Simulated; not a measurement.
# C6H10 at 2 levels of theory: results, times and hardware

C6H10 (SMILES C#CC(C)(C)C) has 16 atoms, and is taken here as neutral and with spin multiplicity 3, which need not be its ground state. A run at the B3LYP/ANO-RCC-VDZP level (134 basis functions) took 3.1 min, on 1 thread of an Intel Xeon Platinum 8259CL (Cascade Lake). Every run below took under five minutes.

Neighbour distances: C–C 1.20 to 1.53 Å, C–H 1.06 to 1.09 Å. Single point, run with an electronic-structure code. Settings: ANO-RCC-VDZP (134 functions); unrestricted. B3LYP took 3.1 min on 1 thread of an Intel Xeon Platinum 8259CL (Cascade Lake). Result: energy −234.55023 hartree.

Another geometry was used too. Neighbour distances: C–C 1.20 to 1.53 Å, C–H 1.05 to 1.09 Å. Single point, computed with an electronic-structure code. Settings: def2-SVP (134 functions); unrestricted; no search from other starts. r²SCAN-D4 took 18 s on 2 threads of an AMD EPYC 7R43 (Zen 3). Result: energy −234.05957 hartree.

The B3LYP/ANO-RCC-VDZP run was launched with `dft run input.yaml --threads 1 --pin off --max-ram 3480MiB --events-out events.jsonl --progress --plain --runs-dir runs`.

Each time is the wall time of a single run on a shared host, where other jobs can slow it. The times of the program are those of a development build of December 2026. Unless noted, its times include a search for a lower state from other starts. The results hold for the settings shown, and need not be converged.
